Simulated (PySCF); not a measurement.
C10H11O2: results and run times by method

C10H11O2 (SMILES CC=C([O-])OCc1ccccc1) has 23 atoms, and is taken here with a charge of −1 and with spin multiplicity 1. A run at the ωB97X-D3(BJ)/ma-def2-SVP level (271 basis functions) took 42 s in PySCF, on 1 thread of an Arm Neoverse V1.

Neighbour distances: C–O 1.25 to 1.44 Å, C–C 1.38 to 1.51 Å, C–H 1.09 to 1.11 Å. Single points, computed with PySCF 2.14.0 (with in-house routines). Settings: density fitting. Hardware for each run: 1 thread of an Arm Neoverse V1.

Method        Basis                        Energy (hartree)  HOMO–LUMO gap (eV)  Wall time
BP86-D3(BJ)   def2-SVP (223 functions)     −537.79105        0.78                51 s
ωB97X-D3(BJ)  ma-def2-SVP (271 functions)  −538.00529        6.40                42 s

No cost ratio is given, since the runs differ in settings. The highest filled level lies above zero in at least one run, where the extra charge is then held only by the finite basis.

Each time is the wall time of a single run on a host shared with other jobs, which makes it rough. The results hold for the settings shown, and need not be converged.
